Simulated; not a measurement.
# The cost of calculations on C2H7GeIn

C2H7GeIn (SMILES [CH3][GeH]([CH3])[In]) has 11 atoms, and is taken here as neutral and with spin multiplicity 1. A run at the CCSD(T)/def2-SVP level (121 basis functions) took 47 s, on 2 threads of an Intel Xeon at 2.5 GHz (Skylake/Cascade Lake). Every run below took under a minute.

Neighbour distances: In–Ge 2.82 Å, Ge–C 2.00 Å, Ge–H 1.58 Å, C–H 1.11 Å. Single points, computed with an electronic-structure code. Settings: core potential. Each one ran with 2 threads of an Intel Xeon at 2.5 GHz (Skylake/Cascade Lake).

| Method | Basis | Energy (hartree) | Correlation energy (hartree) | HOMO–LUMO gap (eV) | Dipole (D) | Wall time | Notes |
| --- | --- | --- | --- | --- | --- | --- | --- |
| PBE0 | def2-TZVPD (247 functions) | −2347.24521 | – | 3.15 | 1.74 | 30 s | also forces |
| MP2 | def2-TZVPP (258 functions) | −2345.32251 | −0.88907 | – | – | 29 s | 15 frozen orbitals |
| CCSD(T) | def2-SVP (121 functions) | −2344.73849 | −0.66108 | – | – | 47 s | 15 frozen orbitals |

No ratio to PBE0/def2-TZVPD is drawn for MP2/def2-TZVPP or CCSD(T)/def2-SVP, since the runs differ in settings.

Another geometry was used too. Neighbour distances: In–Ge 2.73 Å, Ge–C 2.04 Å, Ge–H 1.55 Å, C–H 1.09 to 1.10 Å. Single point, computed with an electronic-structure code. Settings: def2-SVP (121 functions); no search from other starts; core potential. r²SCAN-D4 took 6.0 s on 2 threads of an Intel Xeon at 2.5 GHz (Skylake/Cascade Lake). Result: energy −2347.24718 hartree.

The CCSD(T)/def2-SVP run was launched with `dft run input.yaml --threads 2 --pin off --max-ram 4350MiB --events-out events.jsonl --progress --plain --runs-dir runs`.

Each time is the wall time of a single run on a shared host, where other jobs can slow it. The program was a development build of December 2026, and later builds may differ in speed. Unless noted, its times include a search for a lower state from other starts. The results hold for the settings shown, and need not be converged.
